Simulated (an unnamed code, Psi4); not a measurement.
# Timings for C2H3BCl2: PBE, CCSD(T) and more

C2H3BCl2 (SMILES C=CB(Cl)Cl) has 8 atoms, and is taken here as neutral and with spin multiplicity 1. A run at the CCSD(T)/def2-TZVPP level (219 basis functions) needed 61 s in the unnamed code, on 4 threads of an Arm Neoverse V1.

Neighbour distances: B–Cl 1.75 Å, C–C 1.33 Å, B–C 1.54 Å, C–H 1.09 Å. Single points, run with the unnamed code. Hardware for each run: 4 threads of an Arm Neoverse V1.

| Method | Basis | Energy (hartree) | Correlation energy (hartree) | HOMO–LUMO gap (eV) | Dipole (D) | Wall time | Notes |
| --- | --- | --- | --- | --- | --- | --- | --- |
| LDA | def2-TZVPP (219 functions) | −1019.41613 | – | 4.27 | – | 1.0 s |  |
| revPBE-D4 | def2-TZVPP (219 functions) | −1023.22349 | – | 4.35 | – | 1.6 s |  |
| B97M-V | def2-TZVPP (219 functions) | −1023.18060 | – | 4.82 | – | 7.0 s |  |
| r²SCAN-D4 | def2-TZVPP (219 functions) | −1023.27739 | – | 4.75 | 1.93 | 3.8 s | also forces |
| BHLYP-D4 | def2-TZVPP (219 functions) | −1023.34981 | – | 8.36 | – | 2.4 s |  |
| HSE06-D4 | def2-TZVPP (219 functions) | −1022.94992 | – | 5.57 | – | 2.5 s |  |
| PBE0-D4 | def2-TZVPP (219 functions) | −1022.97203 | – | 6.35 | – | 2.3 s |  |
| PBE-QIDH | def2-TZVPP (219 functions) | −1022.78263 | – | – | – | 3.9 s | 13 frozen orbitals |
| MP2 | def2-QZVPP (401 functions) | −1022.18859 | −0.85705 | – | – | 16 s | 13 frozen orbitals |
| RPA@PBE | def2-TZVPP (219 functions) | −1022.55642 | −1.30679 | – | – | 3.4 s | 13 frozen orbitals |
| CCSD(T) | def2-TZVPP (219 functions) | −1022.18246 | −0.88038 | – | – | 61 s | 13 frozen orbitals |

At the same numerical settings on the same kind of machine, PBE-QIDH/def2-TZVPP took about 3.9 times as long as LDA/def2-TZVPP, RPA@PBE/def2-TZVPP about 3.4 times and CCSD(T)/def2-TZVPP about 61 times. No ratio to LDA/def2-TZVPP is drawn for r²SCAN-D4/def2-TZVPP or MP2/def2-QZVPP, since the runs differ in settings.

Neighbour distances: B–Cl 1.75 Å, C–C 1.33 Å, B–C 1.54 Å, C–H 1.09 Å. Single points, computed with Psi4 1.11. Settings: density fitting. Each run used 2 threads of an Intel Xeon Platinum 8259CL (Cascade Lake).

| Method | Basis | Energy (hartree) | Correlation energy (hartree) | HOMO–LUMO gap (eV) | Dipole (D) | Notes |
| --- | --- | --- | --- | --- | --- | --- |
| PBE-D4 | def2-TZVPP (219 functions) | −1022.88429 | – | 4.33 | 1.80 |  |
| r²SCAN-D4 | def2-TZVPP (219 functions) | −1023.27732 | – | 4.75 | 1.93 |  |
| B3LYP-D4 | def2-TZVPP (219 functions) | −1023.44887 | – | 5.92 | 1.91 |  |
| MP2 | def2-QZVPP (401 functions) | −1022.18814 | −0.85673 | – | – | 13 frozen orbitals; density fitting for correlation |
| CCSD(T) | def2-TZVPP (219 functions) | −1022.18343 | −0.88146 | – | – | 13 frozen orbitals; density fitting for correlation |

No ratio to PBE-D4/def2-TZVPP is drawn for the higher levels, since the runs differ in settings.

The CCSD(T)/def2-TZVPP (unnamed code) run was launched with `dft run in.yaml --threads 4 --pin off --events-out ev --progress --plain --max-ram 10444MiB`.

Times are wall-clock times, each measured once on a host shared with other jobs, which makes it rough. The times of the unnamed code are those of a development build of December 2026. Unless noted, its times include a search for a lower state from other starts. The results hold for the settings shown, and need not be converged.
